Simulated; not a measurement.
# Timings for K2ReCl6: PBE and r²SCAN

The system is a crystal of composition K2ReCl6. A relaxation of cell and atoms at the r²SCAN level (9 atoms, 6×6×6 k mesh) took 4.0 min, on 1 thread of an Arm Neoverse V2.

Starting cell: 9 atoms, space group Fm-3m, edges of 6.971 Å, angles of 60°, 26.61 Å³ per atom. Relaxations of cell and atoms, run with an electronic-structure code. Further output: populations. Settings: a 6×6×6 k mesh; spin-polarised. Each one ran with 1 thread of an Arm Neoverse V2.

| Method | Basis | Relaxed volume (Å³/atom) | Gap (eV) | Net moment (μB) | Wall time |
| --- | --- | --- | --- | --- | --- |
| PBE | PAW, 420 eV | 28.49 | 1.07 | 3.00 | 1.8 min |
| r²SCAN | PAW, 500 eV | 26.69 | 1.72 | 3.00 | 4.0 min |

No cost ratio is given, since the runs differ in settings.

The r²SCAN run was launched with `dft run input.yaml --threads 1 --pin off --max-ram 2560MiB --backend cpu --events-out ev --progress --plain --runs-dir out`.

Each time is the wall time of a single run on a host shared with other jobs, which makes it rough. The times of the program are those of a development build of December 2026. With spin, its times can include a search for a lower state. Gaps are read on the k mesh, which can miss the band edges. Some runs may not have reached the lowest state. Results belong to these settings; their convergence is not shown here.
